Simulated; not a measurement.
# Si2PH7S at 2 levels of theory: results, times and hardware

Si2PH7S (SMILES [SiH3][PH]([SiH3])=S) has 11 atoms, and is taken here as neutral and with spin multiplicity 1. A run at the r²SCAN-D4/def2-SVP level (107 basis functions) took 2.2 s, on 2 threads of an Arm Neoverse V2. Every run below took under ten seconds.

Neighbour distances: P–S 1.94 Å, Si–P 2.27 Å, P–H 1.41 Å, Si–H 1.46 Å. Single points, run with an electronic-structure code. Each one ran with 2 threads of an Arm Neoverse V2.

| Method | Basis | Energy (hartree) | HOMO–LUMO gap (eV) | Wall time | Notes |
| --- | --- | --- | --- | --- | --- |
| r²SCAN-D4 | def2-SVP (107 functions) | −1322.20805 | 3.79 | 2.2 s | no search from other starts |
| HF | STO-3G (43 functions) | −1305.31323 | – | 0.18 s |  |

No ratio is drawn from the two times, since the runs differ in settings.

The r²SCAN-D4/def2-SVP run was launched with `dft run input.yaml --threads 2 --pin off --max-ram 4350MiB --events-out events.jsonl --progress --plain --runs-dir runs`.

Times are wall-clock times, each measured once on a shared host, where other jobs can slow it. The program was a development build of December 2026, and later builds may differ in speed. Unless noted, its times include a search for a lower state from other starts. Results belong to these settings; their convergence is not shown here.
